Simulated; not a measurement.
# Timings for CH6InSi: r²SCAN, CCSD(T) and more

CH6InSi (SMILES [SiH3][CH2][InH+]) has 9 atoms, and is taken here with a charge of +1 and with spin multiplicity 1. A run at the CCSD(T)/def2-TZVP level (154 basis functions) needed 22 s, on 2 threads of an Intel Xeon Platinum 8259CL (Cascade Lake).

Neighbour distances include: In–C 2.28 Å, Si–C 1.95 Å, In–H 1.83 Å, Si–H 1.46 to 1.47 Å. Single points, computed with an electronic-structure code. Each run used 2 threads of an Intel Xeon Platinum 8259CL (Cascade Lake).
- r²SCAN-D4 (def2-SVP, 88 functions; no search from other starts; core potential): 1.4 s; energy −520.93489 hartree, HOMO–LUMO gap 4.58 eV
- HF (STO-3G, 47 functions): 0.58 s; energy −6009.20855 hartree

No ratio is drawn from the two times, since the runs differ in settings.

Another geometry was used too. Neighbour distances include: In–C 2.12 Å, Si–C 1.93 Å, In–H 1.69 Å, Si–H 1.48 to 1.49 Å. Single point, computed with an electronic-structure code. Settings: def2-TZVP (154 functions); core potential. CCSD(T) (10 frozen orbitals) took 22 s on 2 threads of an Intel Xeon Platinum 8259CL (Cascade Lake). Result: energy −519.88336 hartree, correlation energy −0.60593 hartree.

The CCSD(T)/def2-TZVP run was launched with `dft run input.yaml --threads 2 --pin off --max-ram 4350MiB --events-out events.jsonl --progress --plain --runs-dir runs`.

Each time is the wall time of a single run on a host shared with other jobs, which makes it rough. The program was a development build of December 2026, and later builds may differ in speed. Unless noted, its times include a search for a lower state from other starts. Results belong to these settings; their convergence is not shown here.
